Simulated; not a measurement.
# What r²SCAN and PBE0 cost for C4H8Au

C4H8Au has 13 atoms, and is taken here with a charge of +1 and with spin multiplicity 3, which need not be its ground state. A run at the PBE0/def2-SVPD level (179 basis functions) needed 25 s, on 2 threads of an Intel Xeon at 2.5 GHz (Skylake/Cascade Lake). Every run below took under a minute.

Neighbour distances: Au–C 2.13 to 2.51 Å, C–C 1.44 to 1.50 Å, C–H 1.10 to 1.12 Å. Single point, computed with an electronic-structure code. Settings: def2-SVPD (179 functions); unrestricted; core potential. PBE0 took 25 s on 2 threads of an Intel Xeon at 2.5 GHz (Skylake/Cascade Lake). Result: energy −292.29216 hartree.

Another geometry was used too. Neighbour distances: Au–C 2.08 to 2.54 Å, C–C 1.41 to 1.48 Å, C–H 1.08 to 1.09 Å. Single point, run with an electronic-structure code. Settings: def2-SVP (128 functions); unrestricted; no search from other starts; core potential. r²SCAN-D4 took 9.3 s on 2 threads of an Intel Xeon at 2.5 GHz (Skylake/Cascade Lake). Result: energy −292.44399 hartree.

The PBE0/def2-SVPD run was launched with `dft run input.yaml --threads 2 --pin off --max-ram 4350MiB --events-out events.jsonl --progress --plain --runs-dir runs`.

Times are wall-clock times, each measured once on a host shared with other jobs, which makes it rough. The times of the program are those of a development build of December 2026. Unless noted, its times include a search for a lower state from other starts. Results belong to these settings; their convergence is not shown here.
